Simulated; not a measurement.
# What PBE and r²SCAN cost for Li7Pb2

The system is a crystal of composition Li7Pb2. A relaxation of cell and atoms at the r²SCAN level (9 atoms, 9×9×6 k mesh) took 3.0 min, on 1 thread of an Arm Neoverse V1. Every run below took under five minutes.

Starting cell: 9 atoms, space group P-3m1, edges of 4.707, 4.707 and 8.528 Å, angles of 90°, 90° and 120°, 18.18 Å³ per atom. Relaxations of cell and atoms, run with an electronic-structure code. Settings: no spin polarisation.

| Method | Basis | k mesh | Relaxed volume (Å³/atom) | Gap (eV) | Wall time | Hardware |
| --- | --- | --- | --- | --- | --- | --- |
| PBE-D3(BJ) | PAW, 420 eV | 12×12×6 | 17.00 | none | 2.4 min | 1 thread, Arm Neoverse V2 |
| r²SCAN | PAW, 500 eV | 9×9×6 | 18.47 | none | 3.0 min | 1 thread, Arm Neoverse V1 |

No cost ratio is given, since the runs differ in hardware and settings.

The r²SCAN run was launched with `dft run input.yaml --threads 1 --pin off --max-ram 2560MiB --backend cpu --events-out ev --progress --plain --runs-dir out`.

Times are wall-clock times, each measured once on a shared host, where other jobs can slow it. The times of the program are those of a development build of December 2026. The results hold for the settings shown, and need not be converged.
